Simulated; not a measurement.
# C5H7N2P: results and run times by method

C5H7N2P (SMILES Nc1cccpc1N) has 15 atoms, and is taken here as neutral and with spin multiplicity 1. A run at the CCSD(T)/def2-SVP level (151 basis functions) finished in 3.1 min, on 2 threads of an AMD EPYC (Zen 3). Every run below took under five minutes.

Neighbour distances include: C–P 1.74 to 1.76 Å, C–N 1.40 Å, C–C 1.39 to 1.42 Å, N–H 1.02 Å. Single points, run with an electronic-structure code. Each run used 2 threads of an AMD EPYC (Zen 3).
- MP2 (def2-TZVPP, 357 functions; 12 frozen orbitals): 77 s; energy −644.52394 hartree, correlation energy −1.36582 hartree
- CCSD(T) (def2-SVP, 151 functions; 12 frozen orbitals): 3.1 min; energy −643.90998 hartree, correlation energy −1.20846 hartree

No cost ratio is given, since the runs differ in settings.

Another geometry was used too. Neighbour distances include: C–P 1.73 to 1.75 Å, C–N 1.39 to 1.40 Å, C–C 1.38 to 1.40 Å, N–H 1.01 Å. Single point, run with an electronic-structure code. Settings: def2-SVP (151 functions); no search from other starts. r²SCAN-D4 took 13 s on 2 threads of an AMD EPYC (Zen 3). Result: energy −645.06912 hartree, HOMO–LUMO gap 3.25 eV.

The CCSD(T)/def2-SVP run was launched with `dft run input.yaml --threads 2 --pin off --max-ram 5220MiB --events-out events.jsonl --progress --plain --runs-dir runs`.

Each time is the wall time of a single run on a host shared with other jobs, which makes it rough. The program was a development build of December 2026, and later builds may differ in speed. Unless noted, its times include a search for a lower state from other starts. Results belong to these settings; their convergence is not shown here.
